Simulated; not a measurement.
The cost of calculations on CH5NOZn

CH5NOZn (SMILES NC[O][ZnH]) has 9 atoms, and is taken here as neutral and with spin multiplicity 1. A run at the CCSD(T)/def2-TZVPP level (227 basis functions) finished in 2.0 min, on 4 threads of an Arm Neoverse V1. Every run below took under five minutes.

Neighbour distances include: Zn–O 1.78 Å, C–O 1.40 Å, C–N 1.44 Å, Zn–H 1.52 Å. Single points, run with an electronic-structure code. Hardware for each run: 4 threads of an Arm Neoverse V1.

Method     Basis                       Energy (hartree)  Correlation energy (hartree)  HOMO–LUMO gap (eV)  Dipole (D)  Wall time  Notes
PBE-D4     def2-TZVPP (227 functions)  −1950.09239       –                             4.53                1.33        2.2 s      also forces
r²SCAN-D4  def2-TZVPP (227 functions)  −1950.44966       –                             5.20                1.40        4.5 s      also forces
PBE0-D4    def2-TZVPP (227 functions)  −1950.11499       –                             6.72                –           2.8 s
ωB97M-V    def2-TZVPP (227 functions)  −1950.38794       –                             10.51               1.51        10 s       also forces
ωB97X-V    def2-TZVPP (227 functions)  −1950.33026       –                             10.93               –           7.5 s
B2PLYP     def2-TZVPP (227 functions)  −1950.14463       –                             –                   –           4.9 s      12 frozen orbitals
MP2        def2-QZVPP (421 functions)  −1949.22876       −1.22528                      –                   –           17 s       12 frozen orbitals
CCSD(T)    def2-TZVPP (227 functions)  −1949.10904       −1.15607                      –                   –           2.0 min    12 frozen orbitals

With matching settings and hardware, r²SCAN-D4/def2-TZVPP took about 2.0 times as long as PBE-D4/def2-TZVPP, and ωB97M-V/def2-TZVPP about 4.5 times. No ratio to PBE-D4/def2-TZVPP is drawn for the other higher levels, since the runs differ in settings.

The CCSD(T)/def2-TZVPP run was launched with:
    dft run in.yaml --threads 4 --pin off --events-out ev --progress --plain --max-ram 10444MiB

Each time is the wall time of a single run on a host shared with other jobs, which makes it rough. The times of the program are those of a development build of December 2026. Unless noted, its times include a search for a lower state from other starts. Results belong to these settings; their convergence is not shown here.
